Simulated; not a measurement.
# Timings for C4H10OSi: HF and r²SCAN

C4H10OSi (SMILES CC=C(C)O[SiH3]) has 16 atoms, and is taken here as neutral and with spin multiplicity 1. A run at the r²SCAN-D4/def2-SVP level (138 basis functions) took 3.3 s, on 4 threads of an Arm Neoverse N1.

Neighbour distances include: Si–O 1.62 Å, C–O 1.36 Å, C–C 1.33 to 1.50 Å, Si–H 1.45 to 1.47 Å. Single points, computed with an electronic-structure code. Each run used 4 threads of an Arm Neoverse N1.

| Method | Basis | Energy (hartree) | Wall time | Notes |
| --- | --- | --- | --- | --- |
| r²SCAN-D4 | def2-SVP (138 functions) | −522.73146 | 3.3 s | no search from other starts |
| HF | STO-3G (44 functions) | −514.87327 | 0.26 s |  |

No ratio is drawn from the two times, since the runs differ in settings.

The r²SCAN-D4/def2-SVP run was launched with `dft run input.yaml --threads 4 --pin off --max-ram 7830MiB --events-out events.jsonl --progress --plain --runs-dir runs`.

Times are wall-clock times, each measured once on a shared host, where other jobs can slow it. The program was a development build of December 2026, and later builds may differ in speed. Unless noted, its times include a search for a lower state from other starts. Results belong to these settings; their convergence is not shown here.
